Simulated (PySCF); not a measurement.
# What OPBE and PBE0 cost for C6H5Cl

C6H5Cl (SMILES C#CC=C(Cl)C=C) has 12 atoms, and is taken here as neutral and with spin multiplicity 1. An NMR calculation at the PBE0/pcSseg-1 level (151 basis functions) needed 13 s in PySCF, on 1 thread of an Arm Neoverse V1. Every run below took under a minute.

Neighbour distances: C–Cl 1.73 Å, C–C 1.20 to 1.44 Å, C–H 1.05 to 1.08 Å. NMR calculations, computed with PySCF 2.14.0 (with in-house routines). Settings: density fitting. Each run used 1 thread of an Arm Neoverse V1.
- OPBE (6-31G, 77 functions; also field gradients and a triplet excitation): 13 s; mean C shielding 92.8 ppm, mean H shielding 27.29 ppm, HOMO–LUMO gap 3.27 eV
- PBE0 (pcSseg-1, 151 functions): 13 s; mean C shielding 66.1 ppm, mean H shielding 25.97 ppm, HOMO–LUMO gap 4.90 eV

No cost ratio is given, since the runs differ in settings.

Each time is the wall time of a single run on a host shared with other jobs, which makes it rough. The results hold for the settings shown, and need not be converged.
